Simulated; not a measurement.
What PBE and CCSDTQ cost for GeAsH2

GeAsH2 has 4 atoms, and is taken here with a charge of +1 and with spin multiplicity 3, which need not be its ground state. A run at the CCSDTQ/cc-pVDZ level (64 basis functions) took 64 s, on one NVIDIA H100 GPU and 2 threads of an AMD EPYC 7R13 (Zen 3).

Neighbour distances: Ge–As 2.22 Å, Ge–H 1.54 Å. Single points, computed with an electronic-structure code.

Method    Basis                    Energy (hartree)  Correlation energy (hartree)  Wall time  Hardware                                            Notes
PBE       cc-pVTZ (114 functions)  −4313.15340       –                             3.1 s      1 × NVIDIA H100 + 2 threads, AMD EPYC 7R13 (Zen 3)  unrestricted
r²SCAN    cc-pVTZ (114 functions)  −4313.78688       –                             4.5 s      1 × NVIDIA H100 + 2 threads, AMD EPYC 7R13 (Zen 3)  unrestricted
HF        cc-pVTZ (114 functions)  −4310.52049       –                             3.0 s      1 thread, AMD EPYC 7R13 (Zen 3)                     unrestricted
B3LYP     cc-pVTZ (114 functions)  −4313.89796       –                             2.2 s      1 × NVIDIA H100 + 2 threads, AMD EPYC 7R13 (Zen 3)  unrestricted
PBE0      cc-pVTZ (114 functions)  −4313.27423       –                             3.2 s      1 × NVIDIA H100 + 2 threads, AMD EPYC 7R13 (Zen 3)  unrestricted
ωB97M-V   cc-pVTZ (114 functions)  −4313.56391       –                             3.9 s      1 × NVIDIA H100 + 2 threads, AMD EPYC 7R13 (Zen 3)  unrestricted
PBE-QIDH  cc-pVTZ (114 functions)  −4312.52048       –                             5.5 s      1 × NVIDIA H100 + 2 threads, AMD EPYC 7R13 (Zen 3)  28 frozen orbitals; unrestricted
RPA@PBE   cc-pVTZ (114 functions)  −4310.84690       −0.37294                      6.5 s      1 × NVIDIA H100 + 2 threads, AMD EPYC 7R13 (Zen 3)  28 frozen orbitals; unrestricted
CCSD(T)   cc-pVTZ (114 functions)  −4310.73668       −0.21619                      5.0 s      1 × NVIDIA H100 + 2 threads, AMD EPYC 7R13 (Zen 3)  28 frozen orbitals; unrestricted
CCSDT(Q)  cc-pVTZ (114 functions)  −4310.73837       −0.21788                      17 s       1 × NVIDIA H100 + 2 threads, AMD EPYC 7R13 (Zen 3)  28 frozen orbitals; unrestricted
CCSDTQ    cc-pVDZ (64 functions)   −4310.55232       −0.18275                      64 s       1 × NVIDIA H100 + 2 threads, AMD EPYC 7R13 (Zen 3)  28 frozen orbitals; restricted open-shell

No ratio to PBE/cc-pVTZ is drawn for the higher levels, because of different settings or searches for a lower state. CCSDT(Q)/cc-pVTZ lies 1.69 millihartree below CCSD(T)/cc-pVTZ.

The CCSDTQ/cc-pVDZ run was launched with:
    dft run in.yaml --threads 2 --pin off --events-out ev --progress --plain --max-ram 24576MiB --backend cuda --devices 0, --max-vram 18GiB

Each time is the wall time of a single run on a shared host, where other jobs can slow it. Other jobs may have used the GPU too. The times of the program are those of a development build of December 2026. Unless noted, its times include a search for a lower state from other starts. The results hold for the settings shown, and need not be converged.
